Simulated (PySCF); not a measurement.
# The cost of calculations on C6H10OSi2

C6H10OSi2 (SMILES C=CC1=C[SiH2]C=C[SiH]1O) has 19 atoms, and is taken here as neutral and with spin multiplicity 1. An NMR calculation at the PBE0/pcSseg-1 level (217 basis functions) took 44 s in PySCF, on 1 thread of an Intel Xeon Platinum 8488C (Sapphire Rapids). Every run below took under a minute.

Neighbour distances include: Si–O 1.67 Å, Si–C 1.87 to 1.89 Å, C–C 1.34 to 1.47 Å, Si–H 1.49 to 1.50 Å. NMR calculations, run with PySCF 2.14.0 (with in-house routines). Settings: pcSseg-1 (217 functions); density fitting. Hardware for each run: 1 thread of an Intel Xeon Platinum 8488C (Sapphire Rapids).

| Method | Mean C shielding (ppm) | Mean H shielding (ppm) | HOMO–LUMO gap (eV) | Wall time | Notes |
| --- | --- | --- | --- | --- | --- |
| PBE0 | 32.2 | 25.58 | 5.51 | 44 s | continuum solvent, dimethylsulfoxide |
| mPW1PW91 | 32.1 | 25.85 | 5.50 | 38 s |  |

No ratio is drawn from the two times, since the runs differ in settings.

Each time is the wall time of a single run on a host shared with other jobs, which makes it rough. The results hold for the settings shown, and need not be converged.
